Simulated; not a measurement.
# SiNH4ClF2: results and run times by method

SiNH4ClF2 has 9 atoms, and is taken here as neutral and with spin multiplicity 1. A run at the CCSD(T)/def2-TZVPP level (233 basis functions) took 1.7 min, on 4 threads of an Arm Neoverse V2.

Neighbour distances: Si–F 1.57 to 1.59 Å, Si–N 1.81 Å, Si–H 1.46 Å, N–H 1.02 to 1.16 Å. No bond of normal length joins SiNH4F2 and Cl, which come within 1.69 Å. The geometry comes from a search for a transition state. Single points, computed with an electronic-structure code. Each run used 4 threads of an Arm Neoverse V2.

| Method | Basis | Energy (hartree) | Correlation energy (hartree) | HOMO–LUMO gap (eV) | Wall time | Notes |
| --- | --- | --- | --- | --- | --- | --- |
| BLYP-D4 | def2-TZVPP (233 functions) | −1006.81662 | – | – | 1.5 s |  |
| PBE-D4 | def2-TZVPP (233 functions) | −1006.25411 | – | – | 1.4 s |  |
| B97M-V | def2-TZVPP (233 functions) | −1006.56814 | – | – | 6.0 s |  |
| r²SCAN-D4 | def2-TZVPP (233 functions) | −1006.68299 | – | – | 2.8 s |  |
| HF | STO-3G (37 functions) | −992.36997 | – | – | 0.10 s |  |
| B3LYP-D4 | def2-TZVPP (233 functions) | −1006.89563 | – | – | 1.9 s |  |
| PBE0-D4 | def2-TZVPP (233 functions) | −1006.32240 | – | 7.11 | 2.1 s |  |
| ωB97M-V | def2-TZVPP (233 functions) | −1006.73029 | – | – | 6.0 s |  |
| PBE-QIDH | def2-TZVPP (233 functions) | −1006.12454 | – | – | 3.7 s | 13 frozen orbitals |
| MP2 | def2-QZVPP (431 functions) | −1005.57479 | −1.14726 | – | 13 s | 13 frozen orbitals |
| RPA@PBE | def2-TZVPP (233 functions) | −1005.96937 | −1.64417 | – | 3.5 s | 13 frozen orbitals |
| CCSD(T) | def2-TZVPP (233 functions) | −1005.51046 | −1.11827 | – | 1.7 min | 13 frozen orbitals |

On like hardware and at like settings, PBE-QIDH/def2-TZVPP took about 2.6 times as long as PBE-D4/def2-TZVPP, RPA@PBE/def2-TZVPP about 2.5 times and CCSD(T)/def2-TZVPP about 73 times. No ratio to PBE-D4/def2-TZVPP is drawn for MP2/def2-QZVPP, since the runs differ in settings.

The CCSD(T)/def2-TZVPP run was launched with `dft run in.yaml --threads 4 --pin off --events-out ev --progress --plain --max-ram 9574MiB`.

Each time is the wall time of a single run on a host shared with other jobs, which makes it rough. The times of the program are those of a development build of December 2026. Unless noted, its times include a search for a lower state from other starts. Results belong to these settings; their convergence is not shown here.
